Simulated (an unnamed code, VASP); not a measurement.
# The cost of calculations on HfCu2Al

The system is a crystal of composition HfCu2Al. A relaxation of cell and atoms at the r²SCAN level (4 atoms, 14×14×14 k mesh) finished in 2.7 min in the unnamed code, on 1 thread of an Arm Neoverse V1.

Starting cell: 4 atoms, space group Fm-3m, edges of 4.395 Å, angles of 60°, 15.01 Å³ per atom. Relaxation of cell and atoms, computed with the unnamed code. Settings: plane waves to 500 eV with PAW; a 14×14×14 k mesh; no spin polarisation. r²SCAN took 2.7 min on 1 thread of an Arm Neoverse V1. Result: relaxed volume 14.62 Å³/atom, no gap.

The cell is the same as at the start above. Single point, run with VASP 6.6.1. Settings: plane waves to 600 eV with PAW (Al, Cu, Hf_pv); a 6×6×6 k mesh; no spin polarisation; PBE. Result: no gap, pressure −0.2 GPa.

The r²SCAN run was launched with `dft run input.yaml --threads 1 --pin off --max-ram 2560MiB --backend cpu --events-out ev --progress --plain --runs-dir out`.

Times are wall-clock times, each measured once on a shared host, where other jobs can slow it. The times of the unnamed code are those of a development build of December 2026. The results hold for the settings shown, and need not be converged.
